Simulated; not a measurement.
# What PBE and r²SCAN cost for Ag4F3

The system is a crystal of composition Ag4F3. A run at the r²SCAN level (7 atoms, 8×8×8 k mesh) needed 8.8 min, on 1 thread of an Arm Neoverse N1. Every run below took under ten minutes.

Cell: 7 atoms, space group P-43m, edges of 5.016 Å, angles of 90°, 18.03 Å³ per atom. Single points with forces and stress, computed with an electronic-structure code. Settings: no spin polarisation. Each run used 1 thread of an Arm Neoverse N1.

| Method | Basis | k mesh | Gap (eV) | Pressure (GPa) | Largest force (eV/Å) | Wall time | Notes |
| --- | --- | --- | --- | --- | --- | --- | --- |
| PBE | PAW, 420 eV | 4×4×4 | none | 0.0 | 0.010 | 10 s |  |
| r²SCAN | PAW, 500 eV | 8×8×8 | none | −3.2 | 0.057 | 8.8 min | also bands on a path, DOS, Bader charges, populations and fields on a grid |

No ratio is drawn from the two times, since the runs differ in settings.

The r²SCAN run was launched with `dft run input.yaml --threads 1 --pin off --max-ram 2048MiB --backend cpu --events-out ev --progress --plain --runs-dir out`.

Each time is the wall time of a single run on a host shared with other jobs, which makes it rough. The program was a development build of December 2026, and later builds may differ in speed. Results belong to these settings; their convergence is not shown here.
